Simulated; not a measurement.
# The cost of calculations on SnGeH3ClF

SnGeH3ClF has 7 atoms, and is taken here as neutral and with spin multiplicity 2. A run at the r²SCAN-D4/def2-SVP level (105 basis functions) took 5.7 s, on 2 threads of an Arm Neoverse V2. Every run below took under ten seconds.

Neighbour distances include: Sn–Ge 2.74 Å, Sn–Cl 2.93 Å, Ge–F 1.84 Å, Sn–H 1.83 Å. No bond of normal length joins SnGeH2ClF and H, which come within 2.05 Å. Single points, run with an electronic-structure code. Settings: unrestricted. Each run used 2 threads of an Arm Neoverse V2.
- r²SCAN-D4 (def2-SVP, 105 functions; no search from other starts; core potential): 5.7 s; energy −2852.64937 hartree
- HF (STO-3G, 62 functions): 1.9 s; energy −8569.23612 hartree

No ratio is drawn from the two times, since the runs differ in settings.

The r²SCAN-D4/def2-SVP run was launched with `dft run input.yaml --threads 2 --pin off --max-ram 4350MiB --events-out events.jsonl --progress --plain --runs-dir runs`.

Times are wall-clock times, each measured once on a host shared with other jobs, which makes it rough. The program was a development build of December 2026, and later builds may differ in speed. Unless noted, its times include a search for a lower state from other starts. The results hold for the settings shown, and need not be converged.
